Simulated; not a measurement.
# The cost of calculations on In5P4Cl3

In5P4Cl3 has 12 atoms, and is taken here with a charge of −1 and with spin multiplicity 2. A run at the PBE0-D4/def2-TZVP level (509 basis functions) needed 15 s, on one NVIDIA H100 GPU and 2 threads of an AMD EPYC 7R13 (Zen 3). Every run below took under a minute.

Neighbour distances: In–In 3.25 to 3.46 Å, In–Cl 2.37 to 2.39 Å, In–P 2.37 to 2.65 Å. Single points, computed with an electronic-structure code. Settings: def2-TZVP (509 functions); unrestricted; no search from other starts; density fitting; core potential. Hardware for each run: one NVIDIA H100 GPU and 2 threads of an AMD EPYC 7R13 (Zen 3).
- PBE-D4 (started from an earlier run): 7.5 s; energy −3696.11308 hartree
- revPBE-D4 (started from an earlier run): 8.5 s; energy −3697.03020 hartree
- PBE0-D4: 15 s; energy −3696.30544 hartree

No ratio to PBE-D4 is drawn for PBE0-D4, since the runs differ in settings.

The PBE0-D4 run was launched with `dft run in.yaml --threads 2 --pin off --events-out ev --progress --plain --max-ram 22528MiB --backend cuda --devices 0, --max-vram 18GiB`.

Each time is the wall time of a single run on a shared host, where other jobs can slow it. Other jobs may have used the GPU too. The program was a development build of December 2026, and later builds may differ in speed. The results hold for the settings shown, and need not be converged.
